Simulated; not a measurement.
The cost of calculations on BSiPH5

BSiPH5 (SMILES B[Si][PH3+]) has 8 atoms, and is taken here with a charge of +1 and with spin multiplicity 3, which need not be its ground state. A run at the r²SCAN-D4/def2-SVP level (75 basis functions) took 1.6 s, on 1 thread of an Intel Xeon 6975P-C (Granite Rapids).

Neighbour distances: Si–P 2.37 Å, B–Si 1.90 Å, P–H 1.39 to 1.41 Å, B–H 1.17 Å. Single points, computed with an electronic-structure code. Settings: unrestricted. Hardware for each run: 1 thread of an Intel Xeon 6975P-C (Granite Rapids).

Method     Basis                    Energy (hartree)  Wall time  Notes
r²SCAN-D4  def2-SVP (75 functions)  −658.00374        1.6 s      no search from other starts
HF         STO-3G (28 functions)    −649.52159        0.16 s

No ratio is drawn from the two times, since the runs differ in settings.

The r²SCAN-D4/def2-SVP run was launched with:
    dft run input.yaml --threads 1 --pin off --max-ram 2610MiB --events-out events.jsonl --progress --plain --runs-dir runs

Each time is the wall time of a single run on a shared host, where other jobs can slow it. The program was a development build of December 2026, and later builds may differ in speed. Unless noted, its times include a search for a lower state from other starts. Results belong to these settings; their convergence is not shown here.
